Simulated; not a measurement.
# The cost of calculations on MgI2

The system is a crystal of composition MgI2. A run at the HSE06 level (6 atoms, 2×2×4 k mesh) finished in 35 s, on 4 threads of an Arm Neoverse V1. Every run below took under a minute.

Cell: 6 atoms, space group P4_2/mnm, edges of 7.050, 7.050 and 4.264 Å, angles of 90°, 35.32 Å³ per atom. Single points with forces and stress, run with an electronic-structure code. Settings: no spin polarisation.
- PBE (plane waves to 420 eV with PAW; 4×4×4 mesh): 4.1 s on 4 threads of an Arm Neoverse V1; gap 2.11 eV, pressure 0.6 GPa, largest force 0.008 eV/Å
- r²SCAN (plane waves to 500 eV with PAW; 4×4×6 mesh; also bands on a path): 18 s on 2 threads of an Arm Neoverse V2; gap 2.88 eV, pressure 0.0 GPa, largest force 0.003 eV/Å
- HSE06 (plane waves to 420 eV with PAW; 2×2×4 mesh): 35 s on 4 threads of an Arm Neoverse V1; gap 3.11 eV, pressure −0.1 GPa, largest force 0.061 eV/Å

No ratio to PBE is drawn for r²SCAN or HSE06, since the runs differ in hardware or settings.

The HSE06 run was launched with `dft run input.yaml --threads 4 --pin off --max-ram 4608MiB --backend cpu --events-out ev --progress --plain --runs-dir out`.

Each time is the wall time of a single run on a host shared with other jobs, which makes it rough. The times of the program are those of a development build of December 2026. Gaps are read on the k mesh, which can miss the band edges. Results belong to these settings; their convergence is not shown here.
